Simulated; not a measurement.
Timings for CH3CuO: r²SCAN, CCSD(T) and more

CH3CuO (SMILES O[CH2][Cu]) has 6 atoms, and is taken here as neutral and with spin multiplicity 1. A run at the CCSD(T)/def2-TZVP level (125 basis functions) took 32 s, on 2 threads of an Arm Neoverse V1. Every run below took under a minute.

Neighbour distances: Cu–C 1.93 Å, C–O 1.41 Å, O–H 0.96 Å, C–H 1.09 to 1.10 Å. Single points, computed with an electronic-structure code. Hardware for each run: 2 threads of an Arm Neoverse V1.

Method   Basis                       Energy (hartree)  Correlation energy (hartree)  HOMO–LUMO gap (eV)  Dipole (D)  Wall time  Notes
PBE0     def2-TZVPD (152 functions)  −1755.29029       –                             3.94                2.37        3.9 s      also forces
CCSD(T)  def2-TZVP (125 functions)   −1754.44779       −1.05665                      –                   –           32 s       7 frozen orbitals

No ratio is drawn from the two times, since the runs differ in settings.

Another geometry was used too. Neighbour distances: Cu–C 1.96 Å, C–O 1.45 Å, O–H 0.97 Å, C–H 1.10 Å. Single point, run with an electronic-structure code. Settings: def2-SVP (74 functions); no search from other starts. r²SCAN-D4 took 1.3 s on 2 threads of an Arm Neoverse V1. Result: energy −1755.19065 hartree.

The CCSD(T)/def2-TZVP run was launched with:
    dft run input.yaml --threads 2 --pin off --max-ram 4350MiB --events-out events.jsonl --progress --plain --runs-dir runs

Each time is the wall time of a single run on a host shared with other jobs, which makes it rough. The times of the program are those of a development build of December 2026. Unless noted, its times include a search for a lower state from other starts. The results hold for the settings shown, and need not be converged.
